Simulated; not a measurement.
# The cost of calculations on C4H7F3O

C4H7F3O (SMILES CCC(F)OC(F)F) has 15 atoms, and is taken here as neutral and with spin multiplicity 1. A run at the r²SCAN-D4/def2-SVP level (147 basis functions) needed 2.1 s, on 4 threads of an Arm Neoverse V1. Every run below took under ten seconds.

Neighbour distances: C–F 1.33 to 1.38 Å, C–O 1.36 to 1.40 Å, C–C 1.52 Å, C–H 1.09 to 1.11 Å. Single points, run with an electronic-structure code. Hardware for each run: 4 threads of an Arm Neoverse V1.

| Method | Basis | Energy (hartree) | Wall time | Notes |
| --- | --- | --- | --- | --- |
| r²SCAN-D4 | def2-SVP (147 functions) | −530.74176 | 2.1 s | no search from other starts |
| HF | STO-3G (47 functions) | −521.67389 | 0.20 s |  |

No cost ratio is given, since the runs differ in settings.

The r²SCAN-D4/def2-SVP run was launched with `dft run input.yaml --threads 4 --pin off --max-ram 7830MiB --events-out events.jsonl --progress --plain --runs-dir runs`.

Each time is the wall time of a single run on a host shared with other jobs, which makes it rough. The times of the program are those of a development build of December 2026. Unless noted, its times include a search for a lower state from other starts. The results hold for the settings shown, and need not be converged.
